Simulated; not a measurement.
Nb2O2 at 8 levels of theory: results, times and hardware

Nb2O2 has 4 atoms, and is taken here with a charge of +1 and with spin multiplicity 4, which need not be its ground state. A run at the RPA@PBE/def2-TZVP level (142 basis functions) took 4.4 s, on 4 threads of an Arm Neoverse V2, building on an earlier run. Every run below took under a minute.

Neighbour distances: Nb–Nb 2.88 Å, Nb–O 1.66 Å. Single points, computed with an electronic-structure code. Settings: def2-TZVP (142 functions); unrestricted; no search from other starts; core potential; started from an earlier run. Hardware for each run: 4 threads of an Arm Neoverse V2.

Method      Energy (hartree)  Correlation energy (hartree)  Wall time  Notes
PBE-D4      −264.12783        –                             2.9 s
r²SCAN-D4   −264.20145        –                             7.0 s
HF          −262.28585        –                             4.6 s
LC-ωPBE     −264.09561        –                             8.5 s
PBE0-D4     −264.02076        –                             4.3 s
r²SCAN0-D4  −264.06092        –                             16 s
PBE-QIDH    −263.82562        –                             9.0 s      2 frozen orbitals
RPA@PBE     −263.89510        −1.71068                      4.4 s      2 frozen orbitals

No ratio to PBE-D4 is drawn for the higher levels, because of a start from an earlier run. ⟨S²⟩ of the unrestricted determinant reaches 4.75, against 3.75 for a pure spin state.

The RPA@PBE run was launched with:
    dft run in.yaml --threads 4 --pin off --events-out ev --progress --plain --max-ram 3916MiB

Times are wall-clock times, each measured once on a shared host, where other jobs can slow it. The times of the program are those of a development build of December 2026. The results hold for the settings shown, and need not be converged.
